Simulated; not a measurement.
# What HF and r²SCAN cost for C2H7LiO2Si

C2H7LiO2Si (SMILES [Li][O][SiH](C)OC) has 13 atoms, and is taken here as neutral and with spin multiplicity 1. A run at the r²SCAN-D4/def2-SVP level (118 basis functions) finished in 9.9 s, on 2 threads of an AMD EPYC (Zen 3). Every run below took under a minute.

Neighbour distances include: Si–O 1.59 to 1.65 Å, Si–C 1.91 Å, C–O 1.38 Å, Li–O 1.59 Å. Single points, run with an electronic-structure code. Hardware for each run: 2 threads of an AMD EPYC (Zen 3).
- r²SCAN-D4 (def2-SVP, 118 functions; no search from other starts): 9.9 s; energy −527.58806 hartree
- HF (STO-3G, 41 functions): 2.6 s; energy −519.61666 hartree

No ratio is drawn from the two times, since the runs differ in settings.

The r²SCAN-D4/def2-SVP run was launched with `dft run input.yaml --threads 2 --pin off --max-ram 4350MiB --events-out events.jsonl --progress --plain --runs-dir runs`.

Times are wall-clock times, each measured once on a shared host, where other jobs can slow it. The times of the program are those of a development build of December 2026. Unless noted, its times include a search for a lower state from other starts. The results hold for the settings shown, and need not be converged.
